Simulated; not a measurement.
# The cost of calculations on Hf32TiO64

The system is a supercell of composition Hf32TiO64 with a charge of +2 per cell. A run at the HSE06 level (97 atoms, 1×1×1 k mesh) finished in 24 s, on one NVIDIA H100 GPU and 4 threads of an AMD EPYC 7R13 (Zen 3), building on an earlier run.

Cell: 97 atoms, edges of 10.323, 10.425 and 10.705 Å, angles of 90°, 99.7° and 90°, 11.71 Å³ per atom. Single points with forces, computed with an electronic-structure code. Settings: no spin polarisation. Each run used one NVIDIA H100 GPU and 4 threads of an AMD EPYC 7R13 (Zen 3).

| Method | Basis | k mesh | Gap (eV) | Largest force (eV/Å) | Wall time | Notes |
| --- | --- | --- | --- | --- | --- | --- |
| PBE | PAW (an earlier set), 420 eV | 2×2×2 shifted | 0.92 | 0.032 | 13 s | started from an earlier run; also populations and analysis of states |
| r²SCAN | PAW (an earlier set), 500 eV | 1×1×1 | 1.29 | 0.160 | 3.1 s |  |
| HSE06 | PAW (an earlier set), 420 eV | 1×1×1 | 2.50 | 0.292 | 24 s | started from an earlier run; also populations and analysis of states |

No ratio to PBE is drawn for r²SCAN or HSE06, since the runs differ in settings.

Each time is the wall time of a single run on a host shared with other jobs, which makes it rough. Other jobs may have used the GPU too. The program was a development build of December 2026, and later builds may differ in speed. Gaps lie between the cell's highest filled and lowest empty level on the k mesh. Results belong to these settings; their convergence is not shown here.
